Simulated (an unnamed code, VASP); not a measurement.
The cost of calculations on Ga2AlSb3

The system is a crystal of composition Ga2AlSb3. A run at the HSE06 level (6 atoms, 4×4×4 k mesh) took 3.7 min in the unnamed code, on 4 threads of an Arm Neoverse V2.

Cell: 6 atoms, space group Imm2, edges of 7.530 Å, angles of 146.4°, 60° and 131.9°, 29.06 Å³ per atom. Single points with forces and stress, run with the unnamed code. Settings: no spin polarisation. Hardware for each run: 4 threads of an Arm Neoverse V2.

Method  Basis        k mesh  Gap (eV)  Pressure (GPa)  Largest force (eV/Å)  Wall time  Notes
PBE     PAW, 420 eV  6×6×6   0.43      1.7             0.065                 8.1 s
r²SCAN  PAW, 500 eV  8×8×8   0.88      0.0             0.005                 35 s       also bands on a path
HSE06   PAW, 420 eV  4×4×4   1.20      0.1             0.043                 3.7 min    also bands on a path and fields on a grid
PBE0    PAW, 420 eV  4×4×4   1.76      −0.1            0.032                 4.1 min    also bands on a path and fields on a grid

No ratio to PBE is drawn for r²SCAN, HSE06 or PBE0, since the runs differ in settings.

Starting cell: 6 atoms, space group Imm2, edges of 7.613 Å, angles of 146.4°, 60° and 131.9°, 30.03 Å³ per atom. Relaxation of cell and atoms, computed with VASP 6.6.1. Settings: plane waves to 550 eV with PAW (Al, Ga_d, Sb); a 6×6×6 k mesh; no spin polarisation; r²SCAN. Result: relaxed volume 29.11 Å³/atom, gap 0.86 eV.

The HSE06 run was launched with:
    dft run input.yaml --threads 4 --pin off --max-ram 6451MiB --backend cpu --events-out ev --progress --plain --runs-dir out

Each time is the wall time of a single run on a host shared with other jobs, which makes it rough. The times of the unnamed code are those of a development build of December 2026. Gaps are read on the k mesh, which can miss the band edges. The results hold for the settings shown, and need not be converged.
